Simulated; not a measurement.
# Timings for B7H7: PBE, CCSD(T) and more

B7H7 has 14 atoms, and is taken here with a charge of −1 and with spin multiplicity 2. A run at the CCSD(T)/def2-SVPD level (196 basis functions) took 16 min, on 4 threads of an Arm Neoverse V1, building on an earlier run.

Neighbour distances: B–B 1.62 to 1.87 Å, B–H 1.20 to 1.21 Å. Single points, computed with an electronic-structure code. Settings: unrestricted; no search from other starts. Hardware for each run: 4 threads of an Arm Neoverse V1.

| Method | Basis | Energy (hartree) | Correlation energy (hartree) | Wall time | Notes |
| --- | --- | --- | --- | --- | --- |
| LDA | def2-TZVPD (322 functions) | −176.28396 | – | 4.6 s | started from an earlier run |
| PBE-D4 | def2-TZVPD (322 functions) | −177.99711 | – | 9.5 s | started from an earlier run |
| r²SCAN-D4 | def2-TZVPD (322 functions) | −178.16706 | – | 18 s | started from an earlier run; also forces |
| HF | STO-3G (42 functions) | −174.56662 | – | 0.25 s |  |
| PBE0-D4 | def2-TZVPD (322 functions) | −178.04418 | – | 16 s | started from an earlier run |
| ωB97M-V | def2-TZVPD (322 functions) | −178.16066 | – | 1.8 min | started from an earlier run |
| PBE-QIDH | def2-TZVPD (322 functions) | −177.99047 | – | 21 s | 7 frozen orbitals; started from an earlier run |
| MP2 | def2-TZVPD (322 functions) | −177.66883 | −0.79338 | 16 s | 7 frozen orbitals; started from an earlier run |
| RPA@PBE | def2-TZVPD (322 functions) | −178.16533 | −1.34462 | 21 s | 7 frozen orbitals; started from an earlier run |
| CCSD(T) | def2-SVPD (196 functions) | −177.48733 | −0.78606 | 16 min | 7 frozen orbitals; started from an earlier run |

No ratio to PBE-D4/def2-TZVPD is drawn for the higher levels, because of different settings or a start from an earlier run.

The CCSD(T)/def2-SVPD run was launched with `dft run in.yaml --threads 4 --pin off --events-out ev --progress --plain --max-ram 4787MiB`.

Times are wall-clock times, each measured once on a host shared with other jobs, which makes it rough. The times of the program are those of a development build of December 2026. The results hold for the settings shown, and need not be converged.
